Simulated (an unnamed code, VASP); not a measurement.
# Timings for PtPbI6: PBEsol and r²SCAN

The system is a periodic cell of composition PtPbI6. A relaxation of cell and atoms at the r²SCAN+rVV10 level (8 atoms, 4×4×4 k mesh) took 3.1 min in the unnamed code, on 4 threads of an Arm Neoverse V1.

Starting cell: 8 atoms, edges of 7.017, 7.016 and 7.857 Å, angles of 63.5°, 90° and 60.1°, 35.92 Å³ per atom. Relaxation of cell and atoms, computed with the unnamed code. Settings: plane waves to 500 eV with PAW; a 4×4×4 k mesh; no spin polarisation. r²SCAN+rVV10 took 3.1 min on 4 threads of an Arm Neoverse V1. Result: relaxed volume 36.97 Å³/atom, gap 0.67 eV.

The cell is the same as at the start above. Single point with forces, stress and fields on a grid, run with VASP 6.6.1. Settings: plane waves to 520 eV with PAW (I, Pb_d, Pt); a 4×4×4 k mesh; no spin polarisation; PBEsol. Result: gap 0.45 eV, pressure 0.0 GPa, largest force 0.019 eV/Å.

The r²SCAN+rVV10 run was launched with `dft run input.yaml --threads 4 --pin off --max-ram 4608MiB --backend cpu --events-out ev --progress --plain --runs-dir out`.

Times are wall-clock times, each measured once on a shared host, where other jobs can slow it. The unnamed code was a development build of December 2026, and later builds may differ in speed. Gaps are read on the k mesh, which can miss the band edges. Results belong to these settings; their convergence is not shown here.
